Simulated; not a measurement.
# The cost of calculations on GaAl3Sb4

The system is a periodic cell of composition GaAl3Sb4. A run at the HSE06 level (64 atoms, 1×1×1 shifted k mesh) finished in 83 s, on one NVIDIA H100 GPU and 4 threads of an AMD EPYC 7R13 (Zen 3).

Cell: 64 atoms, edges of 12.292 Å, angles of 90°, 29.02 Å³ per atom. Single point with forces, populations and analysis of states, run with an electronic-structure code. Settings: plane waves to 420 eV with PAW; a 1×1×1 shifted k mesh; no spin polarisation; symmetry off. HSE06 took 83 s on one NVIDIA H100 GPU and 4 threads of an AMD EPYC 7R13 (Zen 3). Result: gap 2.02 eV, largest force 0.052 eV/Å.

Starting cell: 64 atoms, edges of 12.293 Å, angles of 90°, 29.02 Å³ per atom. Relaxation of the atoms and part of the cell, run with an electronic-structure code. Further output: populations. Settings: plane waves to 420 eV with PAW; a 1×1×1 shifted k mesh; no spin polarisation; symmetry off. PBEsol took 26 s on one NVIDIA H100 GPU and 4 threads of an AMD EPYC 7R13 (Zen 3). Result: relaxed volume 29.02 Å³/atom, gap 1.27 eV.

The HSE06 run was launched with `dft run in.yaml --threads 4 --pin off --max-ram 42750MiB --runs-dir r --events-out ev --progress --plain --backend cuda --devices 0, --max-vram 37GiB`.

Each time is the wall time of a single run on a host shared with other jobs, which makes it rough. Other jobs may have used the GPU too. The program was a development build of December 2026, and later builds may differ in speed. Gaps are read on the k mesh, which can miss the band edges. Results belong to these settings; their convergence is not shown here.
